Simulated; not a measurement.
The cost of calculations on C2H6OSSi

C2H6OSSi (SMILES C[SiH](S)C=O) has 11 atoms, and is taken here as neutral and with spin multiplicity 1. A run at the CCSD(T)/def2-TZVPP level (261 basis functions) took 3.1 min, on 4 threads of an Arm Neoverse V1.

Neighbour distances include: Si–S 2.14 Å, Si–C 1.86 to 1.92 Å, C–O 1.21 Å, S–H 1.34 Å. Single points, run with an electronic-structure code. Each one ran with 4 threads of an Arm Neoverse V1.

Method     Basis                       Energy (hartree)  Correlation energy (hartree)  HOMO–LUMO gap (eV)  Dipole (D)  Wall time  Notes
PBE-D4     def2-TZVPP (261 functions)  −842.33850        –                             2.69                1.16        3.1 s      also forces
r²SCAN-D4  def2-TZVPP (261 functions)  −842.70094        –                             3.14                1.21        6.0 s      also forces
B3LYP-D4   def2-TZVPP (261 functions)  −842.89627        –                             4.79                1.27        6.0 s      also forces
PBE0-D4    def2-TZVPP (261 functions)  −842.40594        –                             5.23                –           3.6 s
ωB97X-V    def2-TZVPP (261 functions)  −842.68324        –                             9.94                –           9.5 s
B2PLYP     def2-TZVPP (261 functions)  −842.46762        –                             –                   –           7.0 s      13 frozen orbitals
MP2        def2-QZVPP (491 functions)  −841.61839        −0.92540                      –                   –           28 s       13 frozen orbitals
CCSD(T)    def2-TZVPP (261 functions)  −841.61524        −0.94954                      –                   –           3.1 min    13 frozen orbitals

On like hardware and at like settings, r²SCAN-D4/def2-TZVPP took about 2.0 times as long as PBE-D4/def2-TZVPP, and B3LYP-D4/def2-TZVPP about 2.0 times. No ratio to PBE-D4/def2-TZVPP is drawn for the other higher levels, since the runs differ in settings.

The CCSD(T)/def2-TZVPP run was launched with:
    dft run in.yaml --threads 4 --pin off --events-out ev --progress --plain --max-ram 10444MiB

Each time is the wall time of a single run on a shared host, where other jobs can slow it. The times of the program are those of a development build of December 2026. Unless noted, its times include a search for a lower state from other starts. Results belong to these settings; their convergence is not shown here.
